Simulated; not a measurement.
Timings for C2H3FO: r²SCAN and PBE0

C2H3FO (SMILES C=C(O)F) has 7 atoms, and is taken here as neutral and with spin multiplicity 3, which need not be its ground state. A run at the PBE0/def2-TZVPD level (181 basis functions) needed 4.5 s, on 2 threads of an Intel Xeon Platinum 8375C (Ice Lake). Every run below took under ten seconds.

Neighbour distances include: C–F 1.34 Å, C–O 1.34 Å, C–C 1.33 Å, O–H 0.97 Å. Single point, computed with an electronic-structure code. Settings: def2-TZVPD (181 functions); unrestricted. PBE0 took 4.5 s on 2 threads of an Intel Xeon Platinum 8375C (Ice Lake). Result: energy −252.73440 hartree.

Another geometry was used too. Neighbour distances include: C–F 1.36 Å, C–O 1.34 Å, C–C 1.32 Å, O–H 0.97 Å. Single point, run with an electronic-structure code. Settings: def2-SVP (71 functions); unrestricted; no search from other starts. r²SCAN-D4 took 1.3 s on 2 threads of an Intel Xeon Platinum 8375C (Ice Lake). Result: energy −252.56733 hartree.

The PBE0/def2-TZVPD run was launched with:
    dft run input.yaml --threads 2 --pin off --max-ram 5220MiB --events-out events.jsonl --progress --plain --runs-dir runs

Times are wall-clock times, each measured once on a host shared with other jobs, which makes it rough. The times of the program are those of a development build of December 2026. Unless noted, its times include a search for a lower state from other starts. The results hold for the settings shown, and need not be converged.
